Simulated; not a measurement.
# Timings for C39H19F3OS8: PBE and PBE0

C39H19F3OS8 has 70 atoms, and is taken here with a charge of +1 and with spin multiplicity 2. A run at the PBE0-D4/def2-SVP level (841 basis functions) needed 26 s, on one NVIDIA H100 GPU and 5 threads of an AMD EPYC 7R13 (Zen 3).

Neighbour distances include: C–S 1.74 to 1.77 Å, C–F 1.32 to 1.35 Å, C–O 1.36 to 1.42 Å, C–C 1.36 to 1.46 Å. Single points, run with an electronic-structure code. Settings: def2-SVP (841 functions); unrestricted; no search from other starts; density fitting. Hardware for each run: one NVIDIA H100 GPU and 5 threads of an AMD EPYC 7R13 (Zen 3).
- PBE-D4 (started from an earlier run): 13 s; energy −5051.89742 hartree
- PBE0-D4: 26 s; energy −5052.19589 hartree

No ratio is drawn from the two times, since the runs differ in settings.

The PBE0-D4 run was launched with `dft run in.yaml --threads 5 --pin off --events-out ev --progress --plain --max-ram 66560MiB --backend cuda --devices 0, --max-vram 37GiB`.

Times are wall-clock times, each measured once on a host shared with other jobs, which makes it rough. Other jobs may have used the GPU too. The program was a development build of December 2026, and later builds may differ in speed. Results belong to these settings; their convergence is not shown here.
